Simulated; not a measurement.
# How long does PBE0 take for C3H4F?

C3H4F (SMILES [CH+]=CCF) has 8 atoms, and is taken here with a charge of +1 and with spin multiplicity 1. A geometry optimisation at the PBE0-D4/def2-TZVP level (148 basis functions) finished in 59 s, on 2 threads of an Arm Neoverse N1.

Neighbour distances: C–F 1.33 Å, C–C 1.25 to 1.53 Å, C–H 1.07 to 1.11 Å. Single points, run with an electronic-structure code. Each run used 2 threads of an AMD EPYC (Zen 3).

| Method | Basis | Energy (hartree) | Wall time | Notes |
| --- | --- | --- | --- | --- |
| r²SCAN-D4 | def2-SVP (76 functions) | −215.84484 | 2.6 s | no search from other starts |
| HF | STO-3G (24 functions) | −212.19397 | 0.36 s |  |

No cost ratio is given, since the runs differ in settings.

Neighbour distances at the start: C–F 1.33 Å, C–C 1.25 to 1.65 Å, C–H 1.10 to 1.12 Å. Geometry optimisation, run with an electronic-structure code. Settings: def2-TZVP (148 functions). PBE0-D4 took 59 s on 2 threads of an Arm Neoverse N1. Result: energy −215.98731 hartree.

The PBE0-D4/def2-TZVP run was launched with `dft run in.yaml --threads 2 --pin off --events-out ev --progress --plain --max-ram 4352MiB`.

Each time is the wall time of a single run on a host shared with other jobs, which makes it rough. The program was a development build of December 2026, and later builds may differ in speed. Unless noted, its times include a search for a lower state from other starts. Results belong to these settings; their convergence is not shown here.
